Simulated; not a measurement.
# C2H3F at 4 levels of theory: results, times and hardware

C2H3F has 6 atoms, and is taken here with a charge of −1 and with spin multiplicity 2. A run at the CCSD(T)/def2-SVPD level (87 basis functions) finished in 26 s, on 2 threads of an AMD EPYC (Zen 3).

Neighbour distances: C–F 1.47 Å, C–C 1.51 Å, C–H 1.10 to 1.12 Å. Single points, computed with an electronic-structure code. Settings: unrestricted. Each run used 2 threads of an AMD EPYC (Zen 3).

| Method | Basis | Energy (hartree) | Correlation energy (hartree) | Wall time | Notes |
| --- | --- | --- | --- | --- | --- |
| PBE0 | def2-TZVPD (141 functions) | −177.63090 | – | 6.0 s | also forces |
| MP2 | def2-TZVPPD (165 functions) | −177.45345 | −0.58296 | 14 s | 3 frozen orbitals |
| CCSD(T) | def2-SVPD (87 functions) | −177.18783 | −0.52194 | 26 s | 3 frozen orbitals |

No ratio to PBE0/def2-TZVPD is drawn for MP2/def2-TZVPPD or CCSD(T)/def2-SVPD, since the runs differ in settings. The highest filled level lies above zero in at least one run, where the extra charge is then held only by the finite basis.

Another geometry was used too. Neighbour distances: C–F 1.54 Å, C–C 1.54 Å, C–H 1.10 to 1.11 Å. Single point, run with an electronic-structure code. Settings: def2-SVPD (87 functions); unrestricted; no search from other starts. r²SCAN-D4 took 3.3 s on 2 threads of an AMD EPYC (Zen 3). Result: energy −177.53268 hartree.

The CCSD(T)/def2-SVPD run was launched with `dft run input.yaml --threads 2 --pin off --max-ram 4350MiB --events-out events.jsonl --progress --plain --runs-dir runs`.

Each time is the wall time of a single run on a shared host, where other jobs can slow it. The times of the program are those of a development build of December 2026. Unless noted, its times include a search for a lower state from other starts. The results hold for the settings shown, and need not be converged.
